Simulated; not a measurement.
# Timings for Cr4FeCuSe4S4: PBE, r²SCAN and more

The system is a crystal of composition Cr4FeCuSe4S4. A run at the r²SCAN level (14 atoms, 6×6×6 k mesh) took 7.1 min, on 4 threads of an Arm Neoverse V2.

Cell: 14 atoms, space group F-43m, edges of 7.198 Å, angles of 60°, 18.84 Å³ per atom. Single points with forces, stress, bands on a path, DOS and populations, computed with an electronic-structure code. Settings: a 6×6×6 k mesh; spin-polarised. Hardware for each run: 4 threads of an Arm Neoverse V2.

| Method | Basis | Gap (eV) | Pressure (GPa) | Largest force (eV/Å) | Net moment (μB) | Wall time | Notes |
| --- | --- | --- | --- | --- | --- | --- | --- |
| PBE | PAW, 420 eV | none | 0.0 | 0.005 | 7.16 | 3.4 min | started from an earlier run; also fields on a grid |
| PBEsol | PAW, 420 eV | none | −4.5 | 0.093 | 7.18 | 4.1 min | also fields on a grid |
| r²SCAN | PAW, 500 eV | 0.25 | 0.5 | – | 7.00 | 7.1 min |  |

No ratio to PBE is drawn for r²SCAN, since the runs differ in settings.

The r²SCAN run was launched with `dft run input.yaml --threads 4 --pin off --max-ram 9216MiB --backend cpu --events-out ev --progress --plain --runs-dir out`.

Each time is the wall time of a single run on a host shared with other jobs, which makes it rough. The program was a development build of December 2026, and later builds may differ in speed. With spin, its times can include a search for a lower state. Gaps are read on the k mesh, which can miss the band edges. Some runs may not have reached the lowest state. The results hold for the settings shown, and need not be converged.
